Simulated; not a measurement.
# Al2BiAs at 3 levels of theory: results, times and hardware

The system is a crystal of composition Al2BiAs. A run at the HSE06 level (8 atoms, 4×4×4 k mesh) took 85 s, on one NVIDIA H100 GPU and 2 threads of an AMD EPYC 7R13 (Zen 3).

Cell: 8 atoms, space group R3m, edges of 14.151 Å, angles of 17.3°, 27.29 Å³ per atom. Single points with forces, stress and bands on a path, run with an electronic-structure code. Settings: no spin polarisation.

| Method | Basis | k mesh | Gap (eV) | Pressure (GPa) | Largest force (eV/Å) | Wall time | Hardware |
| --- | --- | --- | --- | --- | --- | --- | --- |
| PBE | PAW, 420 eV | 8×8×8 | none | 1.6 | 0.063 | 29 s | 2 threads, AMD EPYC 7R13 (Zen 3) |
| r²SCAN | PAW, 500 eV | 8×8×8 | 0.18 | 0.0 | 0.008 | 47 s | 2 threads, AMD EPYC 7R13 (Zen 3) |
| HSE06 | PAW, 420 eV | 4×4×4 | 0.39 | −0.1 | 0.068 | 85 s | 1 × NVIDIA H100 + 2 threads, AMD EPYC 7R13 (Zen 3) |

No ratio to PBE is drawn for r²SCAN or HSE06, since the runs differ in hardware or settings.

Starting cell: 4 atoms, space group R3m, edges of 7.460 Å, angles of 33.5°, 28.09 Å³ per atom. Relaxation of cell and atoms, run with an electronic-structure code. Settings: plane waves to 500 eV with PAW; a 6×6×6 k mesh; no spin polarisation. r²SCAN took 49 s on 2 threads of an Arm Neoverse V2. Result: relaxed volume 27.27 Å³/atom, gap 0.13 eV.

The r²SCAN (relaxation) run was launched with `dft run input.yaml --threads 2 --pin off --max-ram 2211MiB --backend cpu --events-out ev --progress --plain --runs-dir out`.

Times are wall-clock times, each measured once on a shared host, where other jobs can slow it. Other jobs may have used the GPU too. The times of the program are those of a development build of December 2026. Gaps are read on the k mesh, which can miss the band edges. The results hold for the settings shown, and need not be converged.
